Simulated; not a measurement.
What PBEsol and r²SCAN cost for ZrSnS

The system is a crystal of composition ZrSnS. A relaxation of cell and atoms at the r²SCAN level (6 atoms, 8×8×4 k mesh) needed 1.9 min, on 2 threads of an Intel Xeon Platinum 8488C (Sapphire Rapids), building on an earlier run. Every run below took under five minutes.

Starting cell: 6 atoms, space group P4/nmm, edges of 3.783, 3.783 and 8.366 Å, angles of 90°, 19.95 Å³ per atom. Relaxation of cell and atoms, computed with an electronic-structure code. Further output: DOS, Bader charges, populations and fields on a grid. Settings: plane waves to 500 eV with PAW; an 8×8×4 k mesh; no spin polarisation; started from an earlier run. r²SCAN took 1.9 min on 2 threads of an Intel Xeon Platinum 8488C (Sapphire Rapids). Result: relaxed volume 20.71 Å³/atom, no gap.

Starting cell: 6 atoms, space group P4/nmm, edges of 3.856, 3.856 and 8.096 Å, angles of 90°, 20.06 Å³ per atom. Relaxation of cell and atoms, computed with an electronic-structure code. Settings: plane waves to 420 eV with PAW; a 10×10×6 k mesh; no spin polarisation. PBEsol took 2.5 min on 1 thread of an Arm Neoverse V2. Result: relaxed volume 20.06 Å³/atom, no gap.

The r²SCAN run was launched with:
    dft run input.yaml --threads 2 --pin off --max-ram 2560MiB --backend cpu --events-out ev --progress --plain --runs-dir out

Times are wall-clock times, each measured once on a shared host, where other jobs can slow it. The times of the program are those of a development build of December 2026. The results hold for the settings shown, and need not be converged.
